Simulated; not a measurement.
# Cu3Te6: results and run times by method

Cu3Te6 has 9 atoms, and is taken here as neutral and with spin multiplicity 2. A run at the PBE0-D4/def2-SVP level (249 basis functions) finished in 57 s, on 4 threads of an Arm Neoverse V2, building on an earlier run.

Neighbour distances: Te–Te 2.79 to 3.15 Å, Cu–Te 2.52 to 2.67 Å, Cu–Cu 2.31 to 2.40 Å. Single points, run with an electronic-structure code. Settings: def2-SVP (249 functions); unrestricted; no search from other starts; core potential; started from an earlier run. Each one ran with 4 threads of an Arm Neoverse V2.
- PBE-D4 (also forces): 29 s; energy −6528.53102 hartree, dipole 2.05 D
- r²SCAN-D4: 63 s; energy −6529.86397 hartree
- PBE0-D4: 57 s; energy −6528.60413 hartree

No ratio to PBE-D4 is drawn for r²SCAN-D4 or PBE0-D4, since the runs differ in settings.

The PBE0-D4 run was launched with `dft run in.yaml --threads 4 --pin off --events-out ev --progress --plain --max-ram 6963MiB`.

Each time is the wall time of a single run on a shared host, where other jobs can slow it. The program was a development build of December 2026, and later builds may differ in speed. Results belong to these settings; their convergence is not shown here.
